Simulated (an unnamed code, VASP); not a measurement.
# What HSE06 cost for Mg2Zn10O12

The system is an interface cell of composition Mg2Zn10O12. A run at the HSE06 level (24 atoms, 4×4×1 k mesh) took 60 s in the unnamed code, on 7 threads of an Arm Neoverse V2.

Cell: 24 atoms, edges of 2.980, 2.980 and 25.833 Å, angles of 90°. Single point with forces, populations and analysis of states, computed with the unnamed code. Settings: plane waves to 420 eV with PAW; a 4×4×1 k mesh; no spin polarisation. HSE06 took 60 s on 7 threads of an Arm Neoverse V2. Result: gap 2.94 eV, largest force 0.073 eV/Å.

The cell is the same as above. Single point with forces and stress, computed with VASP 6.6.1. Settings: plane waves to 520 eV with PAW (Mg, O, Zn); a 6×6×1 k mesh; no spin polarisation. PBEsol result: gap 1.02 eV, largest force 0.041 eV/Å.

A busy host probably lengthened the run of PBEsol.

Times are wall-clock times, each measured once on a shared host, where other jobs can slow it. The times of the unnamed code are those of a development build of December 2026. Gaps lie between the cell's highest filled and lowest empty level on the k mesh. Results belong to these settings; their convergence is not shown here.
